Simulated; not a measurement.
# The cost of calculations on LiAuF6

The system is a crystal of composition LiAuF6. A relaxation of cell and atoms at the r²SCAN+rVV10 level (8 atoms, 6×6×4 k mesh) took 36 s, on 4 threads of an Arm Neoverse V1. Every run below took under a minute.

Starting cell: 8 atoms, space group P4/mmm, edges of 3.776, 3.776 and 5.582 Å, angles of 90°, 9.95 Å³ per atom. Relaxation of cell and atoms, computed with an electronic-structure code. Settings: plane waves to 500 eV with PAW; a 6×6×4 k mesh; no spin polarisation. r²SCAN+rVV10 took 36 s on 4 threads of an Arm Neoverse V1. Result: relaxed volume 9.78 Å³/atom, no gap.

Starting cell: 8 atoms, space group P4/mmm, edges of 3.629, 3.629 and 7.245 Å, angles of 90°, 11.93 Å³ per atom. Relaxation of cell and atoms, computed with an electronic-structure code. Further output: fields on a grid. Settings: plane waves to 420 eV with PAW; a 6×6×4 k mesh; no spin polarisation. PBEsol took 43 s on 4 threads of an AMD EPYC 7R43 (Zen 3). Result: relaxed volume 11.85 Å³/atom, no gap.

The r²SCAN+rVV10 run was launched with `dft run input.yaml --threads 4 --pin off --max-ram 4608MiB --backend cpu --events-out ev --progress --plain --runs-dir out`.

Each time is the wall time of a single run on a shared host, where other jobs can slow it. The program was a development build of December 2026, and later builds may differ in speed. The results hold for the settings shown, and need not be converged.
